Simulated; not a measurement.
# The cost of calculations on C6H6CoN6

C6H6CoN6 has 19 atoms, and is taken here with a charge of +1 and with spin multiplicity 1. A run at the PBE0-D4/def2-TZVP level (453 basis functions) finished in 2.3 s, on one NVIDIA H100 GPU and 2 threads of an AMD EPYC 7R13 (Zen 3), building on an earlier run. Every run below took under ten seconds.

Neighbour distances: Co–C 1.81 to 1.84 Å, C–N 1.17 Å, N–H 1.01 Å. No bond of normal length joins C5H5CoN5 and CHN, which come within 3.53 Å. Single points, computed with an electronic-structure code. Settings: def2-TZVP (453 functions); no search from other starts; density fitting; started from an earlier run. Each run used one NVIDIA H100 GPU and 2 threads of an AMD EPYC 7R13 (Zen 3).
- PBE-D4: 2.0 s; energy −1942.58562 hartree, HOMO–LUMO gap 3.32 eV
- PBE0-D4: 2.3 s; energy −1942.51028 hartree, HOMO–LUMO gap 6.05 eV

No ratio is drawn from the two times, because of a start from an earlier run.

The PBE0-D4 run was launched with `dft run in.yaml --threads 2 --pin off --events-out ev --progress --plain --max-ram 22528MiB --backend cuda --devices 0, --max-vram 18GiB`.

Times are wall-clock times, each measured once on a shared host, where other jobs can slow it. Other jobs may have used the GPU too. The program was a development build of December 2026, and later builds may differ in speed. Results belong to these settings; their convergence is not shown here.
